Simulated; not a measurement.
# AuAg3S2 at 2 levels of theory: results, times and hardware

The system is a crystal of composition AuAg3S2. A relaxation of cell and atoms at the r²SCAN+rVV10 level (6 atoms, 6×6×4 k mesh) needed 3.4 min, on 2 threads of an Intel Xeon at 2.5 GHz (Skylake/Cascade Lake). Every run below took under five minutes.

Starting cell: 6 atoms, space group P4/mmm, edges of 3.583, 3.583 and 8.260 Å, angles of 90°, 17.68 Å³ per atom. Relaxation of cell and atoms, run with an electronic-structure code. Further output: fields on a grid. Settings: plane waves to 500 eV with PAW; a 6×6×4 k mesh; no spin polarisation. r²SCAN+rVV10 took 3.4 min on 2 threads of an Intel Xeon at 2.5 GHz (Skylake/Cascade Lake). Result: relaxed volume 18.23 Å³/atom, no gap.

Starting cell: 6 atoms, space group P4/mmm, edges of 3.676, 3.676 and 11.266 Å, angles of 90°, 25.37 Å³ per atom. Relaxation of cell and atoms, run with an electronic-structure code. Further output: fields on a grid. Settings: plane waves to 420 eV with PAW; a 6×6×2 k mesh; no spin polarisation. PBEsol took 2.5 min on 2 threads of an Intel Xeon at 2.5 GHz (Skylake/Cascade Lake). Result: relaxed volume 17.68 Å³/atom, no gap.

The r²SCAN+rVV10 run was launched with `dft run input.yaml --threads 2 --pin off --max-ram 2211MiB --backend cpu --events-out ev --progress --plain --runs-dir out`.

Each time is the wall time of a single run on a shared host, where other jobs can slow it. The program was a development build of December 2026, and later builds may differ in speed. The results hold for the settings shown, and need not be converged.
